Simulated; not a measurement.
# The cost of calculations on C2H3Ca

C2H3Ca has 6 atoms, and is taken here with a charge of +1 and with spin multiplicity 1. A run at the CCSD(T)/def2-TZVPP level (140 basis functions) finished in 20 s, on 1 thread of an Arm Neoverse V2.

Neighbour distances: Ca–C 2.19 to 2.57 Å, C–C 1.34 Å, Ca–H 2.33 Å, C–H 1.09 to 1.12 Å. Single points, computed with an electronic-structure code. Hardware for each run: 1 thread of an Arm Neoverse V2.

| Method | Basis | Energy (hartree) | Correlation energy (hartree) | HOMO–LUMO gap (eV) | Wall time | Notes |
| --- | --- | --- | --- | --- | --- | --- |
| PBE0 | def2-TZVPD (137 functions) | −755.08698 | – | 4.48 | 3.6 s | also forces |
| CCSD(T) | def2-TZVPP (140 functions) | −754.59310 | −0.57040 | – | 20 s | 7 frozen orbitals |

No ratio is drawn from the two times, since the runs differ in settings.

The CCSD(T)/def2-TZVPP run was launched with `dft run input.yaml --threads 1 --pin off --max-ram 2610MiB --events-out events.jsonl --progress --plain --runs-dir runs`.

Times are wall-clock times, each measured once on a shared host, where other jobs can slow it. The program was a development build of December 2026, and later builds may differ in speed. Unless noted, its times include a search for a lower state from other starts. Results belong to these settings; their convergence is not shown here.
